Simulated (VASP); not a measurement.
# The cost of calculations on CsSn11S12

The system is a supercell of composition CsSn11S12 with a charge of −1 per cell. A run at the r²SCAN level (24 atoms, 3×3×3 k mesh) took 9.5 min in VASP, with 4 MPI ranks on an Intel Xeon Platinum 8488C (Sapphire Rapids).

Cell: 24 atoms, edges of 8.511, 11.796 and 8.181 Å, angles of 90°, 90° and 133.9°, 24.67 Å³ per atom. Single points with forces and stress, computed with VASP 6.6.1. Settings: a 3×3×3 k mesh; no spin polarisation.
- PBE (plane waves to 400 eV with PAW (Cs_sv, S, Sn_d)): 10 min with 1 MPI rank on an AMD EPYC (Zen 5); largest force 0.023 eV/Å
- r²SCAN (plane waves to 440 eV with PAW (Cs_sv, S, Sn_d); also field gradients): 9.5 min with 4 MPI ranks on an Intel Xeon Platinum 8488C (Sapphire Rapids); largest force 0.244 eV/Å

No ratio is drawn from the two times, since the runs differ in hardware and settings. The time of r²SCAN includes a first step with PBE, which took 2.6 min.

Each step of the r²SCAN run was launched with `mpirun -np 4 vasp_std > vasp.out`.

Times are wall-clock times, each measured once on a shared host, where other jobs can slow it. Results belong to these settings; their convergence is not shown here.
